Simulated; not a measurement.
What PBE and CCSD(T) cost for LaAl6

LaAl6 has 7 atoms, and is taken here with a charge of +1 and with spin multiplicity 1. A run at the CCSD(T)/def2-TZVP level (262 basis functions) took 8.6 min, on 4 threads of an Arm Neoverse V1, building on an earlier run. Every run below took under ten minutes.

Neighbour distances: La–Al 3.08 Å, Al–Al 2.47 to 2.68 Å. Single points, run with an electronic-structure code. Settings: def2-TZVP (262 functions); no search from other starts; core potential; started from an earlier run. Hardware for each run: 4 threads of an Arm Neoverse V1.

Method     Energy (hartree)  Correlation energy (hartree)  HOMO–LUMO gap (eV)  Wall time  Notes
LDA        −1479.74769       –                             1.03                3.3 s
PBE-D4     −1485.29215       –                             1.06                6.5 s
r²SCAN-D4  −1485.89624       –                             1.20                15 s
HSE06-D4   −1485.34091       –                             1.56                15 s       also forces
PBE0-D4    −1485.37388       –                             2.25                16 s
RPA@PBE    −1483.47554       −1.12669                      –                   12 s       30 frozen orbitals
CCSD(T)    −1483.20819       −0.78234                      –                   8.6 min    30 frozen orbitals

No ratio to PBE-D4 is drawn for the higher levels, because of different settings or a start from an earlier run.

The CCSD(T) run was launched with:
    dft run in.yaml --threads 4 --pin off --events-out ev --progress --plain --max-ram 4787MiB

Times are wall-clock times, each measured once on a host shared with other jobs, which makes it rough. The program was a development build of December 2026, and later builds may differ in speed. The results hold for the settings shown, and need not be converged.
